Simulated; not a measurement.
# Timings for C2H2Al: HF and r²SCAN

C2H2Al (SMILES [CH+]=[CH][Al]) has 5 atoms, and is taken here with a charge of +1 and with spin multiplicity 1. A run at the r²SCAN-D4/def2-SVP level (56 basis functions) needed 2.2 s, on 1 thread of an AMD EPYC (Zen 3).

Neighbour distances: Al–C 2.20 Å, C–C 1.23 Å, C–H 1.06 to 1.08 Å. Single points, run with an electronic-structure code. Each run used 1 thread of an AMD EPYC (Zen 3).

| Method | Basis | Energy (hartree) | Wall time | Notes |
| --- | --- | --- | --- | --- |
| r²SCAN-D4 | def2-SVP (56 functions) | −319.25892 | 2.2 s | no search from other starts |
| HF | STO-3G (21 functions) | −314.72858 | 0.27 s |  |

No cost ratio is given, since the runs differ in settings.

The r²SCAN-D4/def2-SVP run was launched with `dft run input.yaml --threads 1 --pin off --max-ram 2610MiB --events-out events.jsonl --progress --plain --runs-dir runs`.

Each time is the wall time of a single run on a host shared with other jobs, which makes it rough. The times of the program are those of a development build of December 2026. Unless noted, its times include a search for a lower state from other starts. Results belong to these settings; their convergence is not shown here.
